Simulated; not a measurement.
# How long does r²SCAN take for BSiH3ClF?

BSiH3ClF (SMILES F[BH2-][SiH+]Cl) has 7 atoms, and is taken here as neutral and with spin multiplicity 1. A run at the r²SCAN-D4/def2-SVP level (79 basis functions) finished in 6.0 s, on 1 thread of an AMD EPYC (Zen 3). Every run below took under ten seconds.

Neighbour distances include: Si–Cl 2.01 Å, B–Si 2.00 Å, B–F 1.43 Å, Si–H 1.48 Å. Single points, computed with an electronic-structure code. Each run used 1 thread of an AMD EPYC (Zen 3).

| Method | Basis | Energy (hartree) | Wall time | Notes |
| --- | --- | --- | --- | --- |
| r²SCAN-D4 | def2-SVP (79 functions) | −875.75241 | 6.0 s | no search from other starts |
| HF | STO-3G (31 functions) | −864.34196 | 0.91 s |  |

No ratio is drawn from the two times, since the runs differ in settings. A busy host probably lengthened the run of r²SCAN-D4/def2-SVP.

The r²SCAN-D4/def2-SVP run was launched with `dft run input.yaml --threads 1 --pin off --max-ram 2610MiB --events-out events.jsonl --progress --plain --runs-dir runs`.

Times are wall-clock times, each measured once on a shared host, where other jobs can slow it. The times of the program are those of a development build of December 2026. Unless noted, its times include a search for a lower state from other starts. Results belong to these settings; their convergence is not shown here.
